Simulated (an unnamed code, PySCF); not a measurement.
# The cost of calculations on C3H4F2O2S

C3H4F2O2S (SMILES O=S(=O)(C=CF)CF) has 12 atoms, and is taken here as neutral and with spin multiplicity 1. A TDDFT calculation at the ωB97X-D/def2-SVPD level (211 basis functions) finished in PySCF.

Neighbour distances include: S–O 1.43 Å, C–S 1.80 to 1.85 Å, C–F 1.33 to 1.36 Å, C–C 1.32 Å. Single points, run with the unnamed code. Hardware for each run: 4 threads of an Arm Neoverse V1.

| Method | Basis | Energy (hartree) | Wall time | Notes |
| --- | --- | --- | --- | --- |
| r²SCAN-D4 | def2-SVP (136 functions) | −864.19287 | 2.0 s | no search from other starts |
| HF | STO-3G (48 functions) | −851.00983 | 0.20 s |  |

No cost ratio is given, since the runs differ in settings.

Neighbour distances include: S–O 1.43 Å, C–S 1.80 to 1.85 Å, C–F 1.33 to 1.36 Å, C–C 1.32 Å. TDDFT calculation with polarisability, computed with PySCF 2.14.0 (with in-house routines). Settings: def2-SVPD (211 functions); density fitting; ωB97X-D (1 singlet; Tamm–Dancoff). Result: lowest singlet excitation 6.27 eV, HOMO–LUMO gap 10.94 eV.

The r²SCAN-D4/def2-SVP run was launched with `dft run input.yaml --threads 4 --pin off --max-ram 7830MiB --events-out events.jsonl --progress --plain --runs-dir runs`.

Times are wall-clock times, each measured once on a shared host, where other jobs can slow it. The unnamed code was a development build of December 2026, and later builds may differ in speed. Unless noted, its times include a search for a lower state from other starts. Results belong to these settings; their convergence is not shown here.
